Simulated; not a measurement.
# How long does CCSD(T) take for CH3ClTe?

CH3ClTe has 6 atoms, and is taken here as neutral and with spin multiplicity 1. A run at the CCSD(T)/def2-TZVPP level (165 basis functions) finished in 77 s, on 2 threads of an Arm Neoverse V2. Every run below took under five minutes.

Neighbour distances: Te–Cl 2.54 Å, C–Te 1.96 Å, Te–H 1.65 to 1.68 Å, C–H 1.11 Å. Single points, run with an electronic-structure code. Settings: def2-TZVPP (165 functions); core potential. Each one ran with 2 threads of an Arm Neoverse V2.

| Method | Energy (hartree) | Correlation energy (hartree) | HOMO–LUMO gap (eV) | Wall time | Notes |
| --- | --- | --- | --- | --- | --- |
| PBE-D4 | −767.72804 | – | – | 2.2 s |  |
| r²SCAN-D4 | −768.01580 | – | – | 4.8 s |  |
| B3LYP-D4 | −768.07824 | – | – | 3.4 s |  |
| PBE0-D4 | −767.77187 | – | 3.30 | 3.0 s |  |
| ωB97M-V | −767.87131 | – | – | 11 s |  |
| CCSD(T) | −766.80342 | −0.88885 | – | 77 s | 10 frozen orbitals |

On like hardware and at like settings, r²SCAN-D4 took about 2.2 times as long as PBE-D4, ωB97M-V about 5.1 times and CCSD(T) about 35 times.

The CCSD(T) run was launched with `dft run in.yaml --threads 2 --pin off --events-out ev --progress --plain --max-ram 4352MiB`.

Times are wall-clock times, each measured once on a host shared with other jobs, which makes it rough. The program was a development build of December 2026, and later builds may differ in speed. Unless noted, its times include a search for a lower state from other starts. Results belong to these settings; their convergence is not shown here.
